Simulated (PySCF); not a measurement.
# The cost of calculations on C5H11P

C5H11P (SMILES CCP1CCC1) has 17 atoms, and is taken here as neutral and with spin multiplicity 1. An NMR calculation at the PBE0/pcSseg-1 level (164 basis functions) needed 17 s in PySCF, on 1 thread of an Arm Neoverse V2. Every run below took under a minute.

Neighbour distances: C–P 1.86 to 1.89 Å, C–C 1.52 to 1.54 Å, C–H 1.10 Å. NMR calculations, run with PySCF 2.14.0 (with in-house routines). Settings: pcSseg-1 (164 functions); density fitting. Each one ran with 1 thread of an Arm Neoverse V2.
- KT3: 23 s; mean C shielding 158.9 ppm, mean H shielding 29.49 ppm, HOMO–LUMO gap 4.99 eV
- PBE0 (also field gradients): 17 s; mean C shielding 163.6 ppm, mean H shielding 29.53 ppm, HOMO–LUMO gap 6.99 eV

No ratio is drawn from the two times, since the runs differ in settings.

Times are wall-clock times, each measured once on a shared host, where other jobs can slow it. The results hold for the settings shown, and need not be converged.
